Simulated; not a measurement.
# CAlKO: results and run times by method

CAlKO has 4 atoms, and is taken here with a charge of +1 and with spin multiplicity 2. A run at the r²SCAN-D4/def2-SVP level (70 basis functions) took 6.3 s, on 1 thread of an Arm Neoverse V1.

Neighbour distances include: K–Al 3.18 Å, K–C 2.97 Å, Al–O 1.88 Å, Al–C 2.10 Å. Single points, computed with an electronic-structure code. Settings: unrestricted. Hardware for each run: 1 thread of an Arm Neoverse V1.

| Method | Basis | Energy (hartree) | Wall time | Notes |
| --- | --- | --- | --- | --- |
| r²SCAN-D4 | def2-SVP (70 functions) | −955.06319 | 6.3 s | no search from other starts |
| HF | STO-3G (32 functions) | −943.21930 | 0.52 s |  |

No ratio is drawn from the two times, since the runs differ in settings.

The r²SCAN-D4/def2-SVP run was launched with `dft run input.yaml --threads 1 --pin off --max-ram 2610MiB --events-out events.jsonl --progress --plain --runs-dir runs`.

Times are wall-clock times, each measured once on a host shared with other jobs, which makes it rough. The times of the program are those of a development build of December 2026. Unless noted, its times include a search for a lower state from other starts. The results hold for the settings shown, and need not be converged.
